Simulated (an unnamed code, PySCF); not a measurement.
# Timings for C3H4ClF3: CCSD(T) and more

C3H4ClF3 (SMILES CC(F)(Cl)C(F)F) has 11 atoms, and is taken here as neutral and with spin multiplicity 1. A run at the CCSD(T)/def2-SVP level (122 basis functions) needed 23 s in the unnamed code, on 2 threads of an Intel Xeon at 2.7 GHz.

Neighbour distances: C–Cl 1.79 Å, C–F 1.34 to 1.36 Å, C–C 1.50 to 1.53 Å, C–H 1.10 Å. Single points, computed with the unnamed code. Each run used 2 threads of an Intel Xeon at 2.7 GHz.

| Method | Basis | Energy (hartree) | Correlation energy (hartree) | Wall time | Notes |
| --- | --- | --- | --- | --- | --- |
| MP2 | def2-TZVPP (284 functions) | −875.37411 | −1.43503 | 10 s | 11 frozen orbitals |
| CCSD(T) | def2-SVP (122 functions) | −874.44440 | −1.16947 | 23 s | 11 frozen orbitals |

No cost ratio is given, since the runs differ in settings.

Another geometry was used too. Neighbour distances: C–Cl 1.79 Å, C–F 1.34 to 1.35 Å, C–C 1.50 to 1.53 Å, C–H 1.10 Å. NMR calculation, computed with PySCF 2.14.0 (with in-house routines). Settings: pcSseg-1 (146 functions); density fitting; continuum solvent, methanol; revPBE. Result: mean C shielding 91.7 ppm, mean H shielding 28.33 ppm, HOMO–LUMO gap 6.84 eV.

Another geometry was used too. Neighbour distances: C–Cl 1.79 Å, C–F 1.34 to 1.37 Å, C–C 1.52 to 1.54 Å, C–H 1.09 to 1.10 Å. Single point, computed with the unnamed code. Settings: def2-SVP (122 functions); no search from other starts. r²SCAN-D4 took 2.2 s on 2 threads of an Intel Xeon at 2.7 GHz. Result: energy −875.77047 hartree.

The CCSD(T)/def2-SVP run was launched with `dft run input.yaml --threads 2 --pin off --max-ram 4350MiB --events-out events.jsonl --progress --plain --runs-dir runs`.

Each time is the wall time of a single run on a shared host, where other jobs can slow it. The unnamed code was a development build of December 2026, and later builds may differ in speed. Unless noted, its times include a search for a lower state from other starts. Results belong to these settings; their convergence is not shown here.
